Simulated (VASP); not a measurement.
# What PBE and r²SCAN cost for LaOsN3

The system is a crystal of composition LaOsN3. A run at the r²SCAN level (5 atoms, 6×6×6 k mesh) finished in 3.2 min in VASP, with 1 MPI rank on an AMD EPYC (Zen 5). Every run below took under five minutes.

Cell: 5 atoms, space group Pm-3m, edges of 3.951 Å, angles of 90°, 12.33 Å³ per atom. Single points, computed with VASP 6.6.1. Settings: no spin polarisation.

| Method | Basis | k mesh | Gap (eV) | Pressure (GPa) | Wall time | Hardware | Notes |
| --- | --- | --- | --- | --- | --- | --- | --- |
| LDA | PAW (La, N, Os), 520 eV | 8×8×8 | none | −12.0 | 35 s | 1 MPI rank, Intel Xeon 6975P-C (Granite Rapids) | also fields on a grid |
| PBE | PAW (La, N, Os), 520 eV | 7×7×7 | none | 0.0 | 23 s | 1 MPI rank, Intel Xeon 6975P-C (Granite Rapids) | also fields on a grid |
| r²SCAN | PAW (La, N, Os), 660 eV | 6×6×6 | none | −3.0 | 3.2 min | 1 MPI rank, AMD EPYC (Zen 5) |  |

No ratio to PBE is drawn for r²SCAN, since the runs differ in hardware and settings. The time of r²SCAN includes a first step with PBE, which took 43 s.

Each step of the r²SCAN run was launched with `mpirun -np 1 vasp_std > vasp.out`.

Times are wall-clock times, each measured once on a host shared with other jobs, which makes it rough. The results hold for the settings shown, and need not be converged.
